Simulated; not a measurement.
# TiSn8O16: results and run times by method

The system is a supercell of composition TiSn8O16. A run at the HSE06 level (25 atoms, 1×1×1 shifted k mesh) finished in 24 s, on 8 threads of an Intel Xeon Platinum 8488C (Sapphire Rapids), building on an earlier run.

Cell: 25 atoms, edges of 6.827, 6.827 and 6.476 Å, angles of 90°, 12.07 Å³ per atom. Single points with forces, run with an electronic-structure code. Settings: a 1×1×1 shifted k mesh; no spin polarisation. Each one ran with 8 threads of an Intel Xeon Platinum 8488C (Sapphire Rapids).
- PBE (plane waves to 550 eV with PAW (an earlier set)): 3.5 s; gap 0.75 eV, largest force 0.019 eV/Å
- r²SCAN (plane waves to 500 eV with PAW (an earlier set)): 4.7 s; gap 0.83 eV, largest force 0.322 eV/Å
- HSE06 (plane waves to 420 eV with PAW (an earlier set); started from an earlier run; also populations and analysis of states): 24 s; gap 1.65 eV, largest force 0.423 eV/Å

No ratio to PBE is drawn for r²SCAN or HSE06, since the runs differ in settings. At one k point in this cell, the results of HSE06 may be off.

The HSE06 run was launched with `dft run input.yaml --threads 8 --pin off --max-ram 18841MiB --backend cpu --events-out ev --progress --plain --runs-dir out`.

Times are wall-clock times, each measured once on a host shared with other jobs, which makes it rough. The program was a development build of December 2026, and later builds may differ in speed. Gaps lie between the cell's highest filled and lowest empty level on the k mesh. The 1×1×1 mesh is coarse, and a denser one would cost more. The results hold for the settings shown, and need not be converged.
